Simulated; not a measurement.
# The cost of calculations on Sn2H4O6

Sn2H4O6 has 12 atoms, and is taken here as neutral and with spin multiplicity 1. A run at the CCSD(T)/def2-SVP level (156 basis functions) needed 1.7 min, on 4 threads of an Arm Neoverse V2, building on an earlier run.

Neighbour distances: Sn–O 1.99 to 2.39 Å, O–O 1.46 to 1.47 Å, O–H 0.97 to 1.01 Å. Single points, run with an electronic-structure code. Settings: no search from other starts. Each run used 4 threads of an Arm Neoverse V2.

| Method | Basis | Energy (hartree) | Correlation energy (hartree) | HOMO–LUMO gap (eV) | Dipole (D) | Wall time | Notes |
| --- | --- | --- | --- | --- | --- | --- | --- |
| PBE-D4 | def2-TZVP (310 functions) | −882.10069 | – | 3.55 | – | 4.0 s | core potential; started from an earlier run |
| r²SCAN-D4 | def2-TZVP (310 functions) | −882.48679 | – | 4.09 | 2.52 | 9.0 s | core potential; started from an earlier run; also forces |
| HF | STO-3G (88 functions) | −12371.93635 | – | 11.67 | – | 1.1 s |  |
| LC-ωPBE | def2-TZVP (310 functions) | −882.30569 | – | 10.37 | – | 5.5 s | core potential; started from an earlier run |
| PBE0-D4 | def2-TZVP (310 functions) | −882.06825 | – | 5.82 | – | 10 s | core potential; started from an earlier run |
| r²SCAN0-D4 | def2-TZVP (310 functions) | −882.33023 | – | 6.16 | – | 11 s | core potential; started from an earlier run |
| PBE-QIDH | def2-TZVP (310 functions) | −881.58163 | – | – | – | 15 s | 14 frozen orbitals; core potential; started from an earlier run |
| MP2 | def2-TZVP (310 functions) | −880.40732 | −2.09597 | – | – | 11 s | 14 frozen orbitals; core potential; started from an earlier run |
| RPA@PBE | def2-TZVP (310 functions) | −881.22772 | −3.05939 | – | – | 17 s | 14 frozen orbitals; core potential; started from an earlier run |
| CCSD(T) | def2-SVP (156 functions) | −879.15756 | −1.42817 | – | – | 1.7 min | 14 frozen orbitals; core potential; started from an earlier run |

No ratio to PBE-D4/def2-TZVP is drawn for the higher levels, because of different settings or a start from an earlier run.

The CCSD(T)/def2-SVP run was launched with `dft run in.yaml --threads 4 --pin off --events-out ev --progress --plain --max-ram 8704MiB`.

Each time is the wall time of a single run on a shared host, where other jobs can slow it. The program was a development build of December 2026, and later builds may differ in speed. Results belong to these settings; their convergence is not shown here.
